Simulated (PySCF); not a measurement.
# C5H7N at 2 levels of theory: results, times and hardware

C5H7N (SMILES CCC=CC#N) has 13 atoms, and is taken here as neutral and with spin multiplicity 1. An NMR calculation at the PBE0/aug-cc-pVDZ level (201 basis functions) needed 50 s in PySCF, on 1 thread of an AMD EPYC. Every run below took under a minute.

Neighbour distances: C–N 1.16 Å, C–C 1.34 to 1.53 Å, C–H 1.09 to 1.11 Å. NMR calculations, computed with PySCF 2.14.0 (with in-house routines). Settings: density fitting. Hardware for each run: 1 thread of an AMD EPYC.
- PBE0 (aug-cc-pVDZ, 201 functions): 50 s; mean C shielding 112.4 ppm, mean H shielding 28.43 ppm, HOMO–LUMO gap 6.49 eV
- ωB97X-D (pcSseg-1, 137 functions; continuum solvent, chloroform): 28 s; mean C shielding 95.4 ppm, mean H shielding 28.42 ppm, HOMO–LUMO gap 10.15 eV

No ratio is drawn from the two times, since the runs differ in settings.

Each time is the wall time of a single run on a shared host, where other jobs can slow it. The results hold for the settings shown, and need not be converged.
